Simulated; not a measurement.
# SbN2H4OCl at 3 levels of theory: results, times and hardware

SbN2H4OCl (SMILES N[NH2+][Sb]([O-])[Cl]) has 9 atoms, and is taken here as neutral and with spin multiplicity 1. A run at the CCSD(T)/def2-SVP level (106 basis functions) needed 20 s, on 2 threads of an Arm Neoverse V2.

Neighbour distances include: Sb–Cl 2.46 Å, Sb–O 1.84 Å, Sb–N 2.38 Å, N–N 1.42 Å. Single points, run with an electronic-structure code. Settings: core potential. Each run used 2 threads of an Arm Neoverse V2.
- MP2 (def2-TZVPP, 241 functions; 12 frozen orbitals): 9.0 s; energy −886.15359 hartree, correlation energy −1.23171 hartree
- CCSD(T) (def2-SVP, 106 functions; 12 frozen orbitals): 20 s; energy −885.37516 hartree, correlation energy −0.86398 hartree

No ratio is drawn from the two times, since the runs differ in settings.

Another geometry was used too. Neighbour distances include: Sb–Cl 2.42 Å, Sb–O 1.75 Å, Sb–N 2.49 Å, N–N 1.42 Å. Single point, computed with an electronic-structure code. Settings: def2-SVP (106 functions); no search from other starts; core potential. r²SCAN-D4 took 2.5 s on 2 threads of an Arm Neoverse V2. Result: energy −887.25364 hartree, HOMO–LUMO gap 3.90 eV.

The CCSD(T)/def2-SVP run was launched with `dft run input.yaml --threads 2 --pin off --max-ram 4350MiB --events-out events.jsonl --progress --plain --runs-dir runs`.

Each time is the wall time of a single run on a shared host, where other jobs can slow it. The times of the program are those of a development build of December 2026. Unless noted, its times include a search for a lower state from other starts. The results hold for the settings shown, and need not be converged.
